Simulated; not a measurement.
# How long does PBE0 take for In15P16?

The system is a supercell of composition In15P16 with a charge of −3 per cell. A run at the PBE0 level (31 atoms, 1×1×1 k mesh) needed 17 s, on one NVIDIA H100 GPU and 2 threads of an AMD EPYC 7R13 (Zen 3). Every run below took under a minute.

Cell: 31 atoms, edges of 10.233 Å, angles of 109.5°, 26.61 Å³ per atom. Single points with forces, run with an electronic-structure code. Settings: no spin polarisation. Each run used one NVIDIA H100 GPU and 2 threads of an AMD EPYC 7R13 (Zen 3).

| Method | Basis | k mesh | Gap (eV) | Largest force (eV/Å) | Wall time |
| --- | --- | --- | --- | --- | --- |
| LDA | PAW (an earlier set), 420 eV | 1×1×1 shifted | 1.58 | 0.209 | 4.8 s |
| PBE | PAW (an earlier set), 420 eV | 2×2×2 shifted | 1.76 | 0.095 | 5.6 s |
| r²SCAN | PAW (an earlier set), 500 eV | 1×1×1 shifted | 2.07 | 0.241 | 5.0 s |

No ratio to PBE is drawn for r²SCAN, since the runs differ in settings.

Cell: 31 atoms, edges of 10.233 Å, angles of 109.5°, 26.61 Å³ per atom. Its atoms' positions may differ from those above. Single point with forces, run with an electronic-structure code. Settings: plane waves to 420 eV with PAW (an earlier set); a 1×1×1 k mesh; no spin polarisation. PBE0 took 17 s on one NVIDIA H100 GPU and 2 threads of an AMD EPYC 7R13 (Zen 3). Result: gap 1.98 eV, largest force 0.289 eV/Å.

A busy host probably lengthened the run of PBE0.

Each time is the wall time of a single run on a shared host, where other jobs can slow it. Other jobs may have used the GPU too. The program was a development build of December 2026, and later builds may differ in speed. Gaps lie between the cell's highest filled and lowest empty level on the k mesh. The 1×1×1 mesh is coarse, and a denser one would cost more. The results hold for the settings shown, and need not be converged.
